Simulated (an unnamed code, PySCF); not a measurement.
# Timings for C3H4ClFO: r²SCAN, CCSD(T) and more

C3H4ClFO (SMILES FC1OC1CCl) has 10 atoms, and is taken here as neutral and with spin multiplicity 1. A run at the CCSD(T)/def2-SVP level (108 basis functions) finished in 15 s in the unnamed code, on 2 threads of an AMD EPYC 7R43 (Zen 3).

Neighbour distances include: C–Cl 1.80 Å, C–F 1.36 Å, C–O 1.39 to 1.46 Å, C–C 1.47 to 1.51 Å. Single points, computed with the unnamed code. Hardware for each run: 2 threads of an AMD EPYC 7R43 (Zen 3).

| Method | Basis | Energy (hartree) | Correlation energy (hartree) | Wall time | Notes |
| --- | --- | --- | --- | --- | --- |
| MP2 | def2-TZVPP (253 functions) | −750.98105 | −1.16576 | 7.8 s | 10 frozen orbitals |
| CCSD(T) | def2-SVP (108 functions) | −750.28444 | −0.97642 | 15 s | 10 frozen orbitals |

No ratio is drawn from the two times, since the runs differ in settings.

Another geometry was used too. Neighbour distances include: C–Cl 1.79 Å, C–F 1.35 Å, C–O 1.36 to 1.41 Å, C–C 1.46 to 1.50 Å. NMR calculation, run with PySCF 2.14.0 (with in-house routines). Settings: pcSseg-1 (129 functions); density fitting; continuum solvent, methanol; B3LYP. Result: mean C shielding 113.6 ppm, mean H shielding 27.64 ppm, HOMO–LUMO gap 8.63 eV.

Another geometry was used too. Neighbour distances include: C–Cl 1.78 Å, C–F 1.35 Å, C–O 1.37 to 1.41 Å, C–C 1.46 to 1.51 Å. Single point, run with the unnamed code. Settings: def2-SVP (108 functions); no search from other starts. r²SCAN-D4 took 2.0 s on 2 threads of an AMD EPYC 7R43 (Zen 3). Result: energy −751.40374 hartree.

The CCSD(T)/def2-SVP run was launched with `dft run input.yaml --threads 2 --pin off --max-ram 4350MiB --events-out events.jsonl --progress --plain --runs-dir runs`.

Each time is the wall time of a single run on a shared host, where other jobs can slow it. The unnamed code was a development build of December 2026, and later builds may differ in speed. Unless noted, its times include a search for a lower state from other starts. The results hold for the settings shown, and need not be converged.
